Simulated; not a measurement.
# NaCa31S32 at 2 levels of theory: results, times and hardware

The system is a supercell of composition NaCa31S32 with a charge of +1 per cell. A run at the HSE06 level (64 atoms, 1×1×1 shifted k mesh) took 41 s, on one NVIDIA GB200 GPU and 8 threads of an Arm Neoverse V2.

Cell: 64 atoms, edges of 11.266 Å, angles of 90°, 22.34 Å³ per atom. Single point with forces, populations and analysis of states, computed with an electronic-structure code. Settings: plane waves to 420 eV with PAW; a 1×1×1 shifted k mesh; spin-polarised; symmetry off. HSE06 took 41 s on one NVIDIA GB200 GPU and 8 threads of an Arm Neoverse V2. Result: largest force 0.083 eV/Å.

At one k point in this cell, the results of HSE06 may be off.

Starting cell: 64 atoms, edges of 11.266 Å, angles of 90°, 22.34 Å³ per atom. Its atoms' positions may differ from those above. Relaxation of the atoms, run with an electronic-structure code. Further output: populations. Settings: plane waves to 420 eV with PAW; a 1×1×1 shifted k mesh; spin-polarised; symmetry off. PBEsol took 9.3 s on one NVIDIA GB300 GPU and 8 threads of an Arm Neoverse V2. Result: gap 0.07 eV, net moment 1.87 μB.

The HSE06 run was launched with `dft run in.yaml --threads 8 --pin off --max-ram 118750MiB --runs-dir r --events-out ev --progress --plain --backend cuda --devices 0, --max-vram 170GiB`.

Times are wall-clock times, each measured once on a shared host, where other jobs can slow it. Other jobs may have used the GPU too. The times of the program are those of a development build of December 2026. With spin, its times can include a search for a lower state. Gaps lie between the cell's highest filled and lowest empty level on the k mesh. The results hold for the settings shown, and need not be converged.
